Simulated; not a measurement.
# How long does CCSD(T) take for C4H13FO4Ti?

C4H13FO4Ti has 23 atoms, and is taken here as neutral and with spin multiplicity 1. A run at the CCSD(T)/def2-SVP level (208 basis functions) took 14 s, on one NVIDIA H100 GPU and 4 threads of an AMD EPYC 7R13 (Zen 3). Every run below took under a minute.

Neighbour distances: Ti–O 1.76 to 1.84 Å, C–O 1.39 to 1.40 Å, F–H 0.96 Å, C–H 1.10 to 1.11 Å. No bond of normal length joins C4H12O4Ti and HF, which come within 1.56 Å. Single points, run with an electronic-structure code. Each run used one NVIDIA H100 GPU and 4 threads of an AMD EPYC 7R13 (Zen 3).

| Method | Basis | Energy (hartree) | Dipole (D) | Wall time | Notes |
| --- | --- | --- | --- | --- | --- |
| LDA | def2-TZVPP | −1404.59480 | 1.94 | 7.2 s | also forces |
| PBE-D4 | def2-TZVPP | −1410.07220 | 1.89 | 9.3 s | also forces |
| B97M-V | def2-TZVPP | −1410.55595 | 1.87 | 8.8 s | also forces |
| r²SCAN-D4 | def2-TZVPP | −1410.59524 | 1.93 | 8.3 s | also forces |
| B3LYP-D4 | def2-TZVPP | −1410.95886 | 1.93 | 9.4 s | also forces |
| PBE0-D4 | def2-TZVPP | −1410.08749 | 1.94 | 7.6 s | also forces |
| ωB97M-V | def2-TZVPP | −1410.61235 | 1.92 | 15 s | also forces |
| PBE-QIDH | def2-TZVPP | −1409.88406 | – | 10 s |  |
| MP2 | def2-TZVPP | −1409.11162 | – | 9.2 s |  |
| CCSD(T) | def2-SVP (208 functions) | −1407.93264 | – | 14 s |  |

No ratio to PBE-D4/def2-TZVPP is drawn for the higher levels, because of different settings or a GPU on a shared host.

Each time is the wall time of a single run on a shared host, where other jobs can slow it. Other jobs may have used the GPU too. The times of the program are those of a development build of December 2026. Unless noted, its times include a search for a lower state from other starts. The results hold for the settings shown, and need not be converged.
